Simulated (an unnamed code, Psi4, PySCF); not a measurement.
# C9H8BiF3NO2: results and run times by method

C9H8BiF3NO2 has 24 atoms, and is taken here with a charge of +1 and with spin multiplicity 1. A run at the CCSD/ANO-RCC-VDZ level (198 basis functions) took 26 s in the unnamed code, on 8 threads of an Intel Xeon 6975P-C (Granite Rapids).

Neighbour distances include: Bi–O 2.20 to 2.27 Å, C–Bi 2.33 to 2.79 Å, C–F 1.33 Å, C–O 1.27 to 1.28 Å. Single points, computed with the unnamed code. Each one ran with 8 threads of an Intel Xeon 6975P-C (Granite Rapids).

| Method | Basis | Energy (hartree) | Correlation energy (hartree) | HOMO–LUMO gap (eV) | Wall time | Notes |
| --- | --- | --- | --- | --- | --- | --- |
| BLYP | def2-SVP (276 functions) | −1066.01229 | – | 3.39 | 11 s | core potential; also forces |
| SVWN5 | def2-SVP (276 functions) | −1059.48044 | – | 3.22 | 11 s | core potential; also forces |
| r²SCAN-D4 | def2-SVP (276 functions) | −1065.93922 | – | 3.79 | 2.4 s | no search from other starts; core potential |
| HF | def2-SVP (276 functions) | −1060.60977 | – | 11.10 | 16 s | core potential; also forces |
| PBE0 | def2-SVP (276 functions) | −1065.35271 | – | 5.34 | 17 s | core potential; also forces |
| ωB97X | def2-SVP (276 functions) | −1066.08288 | – | 9.45 | 29 s | core potential; also forces |
| CCSD | ANO-RCC-VDZ (198 functions) | −22383.68602 | −1.60007 | – | 26 s | 49 frozen orbitals; low accuracy setting |

At the same numerical settings on the same kind of machine, PBE0/def2-SVP took about 1.5 times as long as BLYP/def2-SVP. No ratio to BLYP/def2-SVP is drawn for r²SCAN-D4/def2-SVP or CCSD/ANO-RCC-VDZ, since the runs differ in settings.

The geometry is the same as above. Single points with forces, run with PySCF 2.14.0. Settings: def2-SVP (276 functions); core potential.

| Method | Energy (hartree) | HOMO–LUMO gap (eV) | Hardware | Notes |
| --- | --- | --- | --- | --- |
| PBE | −1065.36436 | 3.39 | 8 threads, AMD EPYC 7R13 (Zen 3) | density fitting with def2-universal-jkfit |
| r²SCAN | −1065.93116 | 3.79 | 8 threads, Intel Xeon 6975P-C (Granite Rapids) | density fitting with def2-universal-jkfit |
| HF | −1060.60977 | 11.10 | 8 threads, Arm Neoverse V1 |  |
| PBE0 | −1065.35273 | 5.34 | 8 threads, Arm Neoverse V2 | density fitting with def2-universal-jkfit |

No ratio to PBE is drawn for r²SCAN or PBE0, since the runs differ in hardware.

The geometry is the same as above. Single points, computed with Psi4 1.11. Settings: def2-SVP (276 functions); density fitting; core potential. Hardware for each run: 1 thread of an Intel Xeon 6975P-C (Granite Rapids).

| Method | Energy (hartree) | HOMO–LUMO gap (eV) | Notes |
| --- | --- | --- | --- |
| BLYP | −1066.01253 | 3.39 | also forces |
| TPSS | −1066.31493 | 3.55 |  |
| HF | −1060.60901 | 11.10 | also forces |
| PBE0 | −1065.35270 | 5.34 | also forces |

No ratio to BLYP is drawn for TPSS or PBE0, since the runs differ in settings.

The CCSD/ANO-RCC-VDZ run was launched with `dft run job.yaml --threads 8 --pin off --max-ram 17400MiB --events-out events.jsonl --progress --plain --runs-dir runs`.

Each time is the wall time of a single run on a shared host, where other jobs can slow it. The times of the unnamed code are those of a development build of December 2026. Unless noted, its times include a search for a lower state from other starts. The results hold for the settings shown, and need not be converged.
